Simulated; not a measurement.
# How long does r²SCAN take for C3HCaF?

C3HCaF has 6 atoms, and is taken here as neutral and with spin multiplicity 1. A run at the r²SCAN-D4/def2-SVP level (85 basis functions) needed 1.9 s, on 1 thread of an Intel Xeon 6975P-C (Granite Rapids).

Neighbour distances include: Ca–F 2.71 Å, Ca–C 2.27 to 2.84 Å, C–F 1.47 Å, C–C 1.22 to 1.40 Å. Single points, computed with an electronic-structure code. Hardware for each run: 1 thread of an Intel Xeon 6975P-C (Granite Rapids).

| Method | Basis | Energy (hartree) | Wall time | Notes |
| --- | --- | --- | --- | --- |
| r²SCAN-D4 | def2-SVP (85 functions) | −891.76652 | 1.9 s | no search from other starts |
| HF | STO-3G (34 functions) | −880.54284 | 0.18 s |  |

No cost ratio is given, since the runs differ in settings.

The r²SCAN-D4/def2-SVP run was launched with `dft run input.yaml --threads 1 --pin off --max-ram 2610MiB --events-out events.jsonl --progress --plain --runs-dir runs`.

Each time is the wall time of a single run on a host shared with other jobs, which makes it rough. The times of the program are those of a development build of December 2026. Unless noted, its times include a search for a lower state from other starts. Results belong to these settings; their convergence is not shown here.
